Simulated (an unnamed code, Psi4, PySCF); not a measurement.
# Si2H6O7: results and run times by method

Si2H6O7 has 15 atoms, and is taken here with a charge of +1 and with spin multiplicity 2. A run at the CCSD(T)/def2-SVP level (164 basis functions) needed 64 s in the unnamed code, on 8 threads of an AMD EPYC 9R45 (Zen 5).

Neighbour distances: Si–O 1.60 to 1.69 Å, O–H 0.97 to 0.98 Å. Single points, computed with the unnamed code. Settings: def2-SVP (164 functions); unrestricted. Each one ran with 8 threads of an AMD EPYC 9R45 (Zen 5).

| Method | Energy (hartree) | Correlation energy (hartree) | Wall time | Notes |
| --- | --- | --- | --- | --- |
| PBE | −1107.76717 | – | 2.2 s |  |
| SVWN5 | −1102.58734 | – | 1.3 s |  |
| r²SCAN | −1108.31511 | – | 4.5 s |  |
| HF | −1104.85775 | – | 1.9 s |  |
| B3LYP | −1108.63209 | – | 1.6 s |  |
| PBE0-D4 | −1107.81516 | – | 1.6 s |  |
| ωB97M-V | −1108.41549 | – | 6.0 s |  |
| B2PLYP | −1107.89947 | – | 2.4 s | 17 frozen orbitals |
| MP2 | −1106.29196 | −1.43421 | 2.4 s | 17 frozen orbitals |
| RPA@PBE | −1106.95701 | −2.24246 | 4.2 s | 17 frozen orbitals |
| CCSD(T) | −1106.37830 | −1.52055 | 64 s | 17 frozen orbitals |

No ratio to PBE is drawn for the higher levels, because of different settings or searches for a lower state. MP2 gives 94 % of the correlation energy of CCSD(T).

Another geometry was used too. Neighbour distances: Si–O 1.62 to 1.64 Å, O–H 0.96 Å. Single points, computed with Psi4 1.11. Settings: def2-SVP (164 functions); unrestricted.

| Method | Energy (hartree) | Correlation energy (hartree) | Notes |
| --- | --- | --- | --- |
| PBE | −1107.75278 | – | density fitting; also forces |
| M06-L | −1108.52409 | – | density fitting |
| BHLYP | −1108.30020 | – | density fitting; also forces |
| MP2 | −1106.24810 | −1.48014 | 17 frozen orbitals; fitted SCF |
| MP3 | −1106.25396 | −1.48600 | 17 frozen orbitals; density fitting; density fitting for correlation |

No ratio to PBE is drawn for the higher levels, since the runs differ in hardware or settings.

The geometry is the same as just above. Single points, computed with PySCF 2.14.0. Settings: def2-SVP (164 functions); unrestricted.

| Method | Energy (hartree) | Notes |
| --- | --- | --- |
| PBE | −1107.75261 |  |
| ωB97X | −1108.41152 |  |
| B2PLYP | −1107.87535 | 17 frozen orbitals |

The CCSD(T) run was launched with `dft run run.yaml --threads 8 --pin off --max-ram 17400MiB --events-out events.jsonl --progress --plain --runs-dir runs`.

Each time is the wall time of a single run on a shared host, where other jobs can slow it. The times of the unnamed code are those of a development build of December 2026. Unless noted, its times include a search for a lower state from other starts. The results hold for the settings shown, and need not be converged.
